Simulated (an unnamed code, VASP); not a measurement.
# The cost of calculations on Tl2GeF4

The system is a crystal of composition Tl2GeF4. A relaxation of cell and atoms at the r²SCAN+rVV10 level (7 atoms, 8×8×8 k mesh) needed 62 s in the unnamed code, on 4 threads of an Arm Neoverse V1.

Starting cell: 7 atoms, space group I4/mmm, edges of 7.505 Å, angles of 146°, 146° and 48.9°, 18.82 Å³ per atom. Relaxation of cell and atoms, computed with the unnamed code. Settings: plane waves to 500 eV with PAW; an 8×8×8 k mesh; no spin polarisation. r²SCAN+rVV10 took 62 s on 4 threads of an Arm Neoverse V1. Result: relaxed volume 18.66 Å³/atom, gap 1.48 eV.

The cell is the same as at the start above. Single point with forces and stress, computed with VASP 6.6.1. Settings: plane waves to 600 eV with PAW (F, Ge_d, Tl_d); an 8×8×8 k mesh; no spin polarisation; PBEsol. Result: gap 1.35 eV, pressure −0.2 GPa, largest force 0.014 eV/Å.

The r²SCAN+rVV10 run was launched with `dft run input.yaml --threads 4 --pin off --max-ram 4608MiB --backend cpu --events-out ev --progress --plain --runs-dir out`.

Times are wall-clock times, each measured once on a shared host, where other jobs can slow it. The unnamed code was a development build of December 2026, and later builds may differ in speed. Gaps are read on the k mesh, which can miss the band edges. The results hold for the settings shown, and need not be converged.
